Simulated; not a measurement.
# The cost of calculations on IrAs2

The system is a crystal of composition IrAs2. A run at the HSE06 level (12 atoms, 4×2×4 k mesh) took 5.5 min, on 4 threads of an Intel Xeon Platinum 8488C (Sapphire Rapids). Every run below took under ten minutes.

Cell: 12 atoms, space group P2_1/c, edges of 6.059, 6.076 and 6.170 Å, angles of 90°, 113.2° and 90°, 17.40 Å³ per atom. Single points with forces, stress, DOS, Bader charges, populations and fields on a grid, computed with an electronic-structure code. Settings: plane waves to 420 eV with PAW (an earlier set); no spin polarisation. Hardware for each run: 4 threads of an Intel Xeon Platinum 8488C (Sapphire Rapids).

| Method | k mesh | Gap (eV) | Pressure (GPa) | Largest force (eV/Å) | Wall time | Notes |
| --- | --- | --- | --- | --- | --- | --- |
| PBEsol | 4×4×4 | 0.88 | 0.0 | 0.001 | 56 s | also bands on a path |
| HSE06 | 4×2×4 | 1.44 | −0.6 | 0.154 | 5.5 min | also bands on a path |
| PBE0 | 4×2×4 | 2.10 | −0.7 | 0.174 | 3.1 min |  |

No ratio to PBEsol is drawn for HSE06 or PBE0, since the runs differ in settings.

The HSE06 run was launched with `dft run input.yaml --threads 4 --pin off --max-ram 10240MiB --backend cpu --events-out ev --progress --plain --runs-dir out`.

Times are wall-clock times, each measured once on a shared host, where other jobs can slow it. The times of the program are those of a development build of December 2026. Gaps are read on the k mesh, which can miss the band edges. The results hold for the settings shown, and need not be converged.
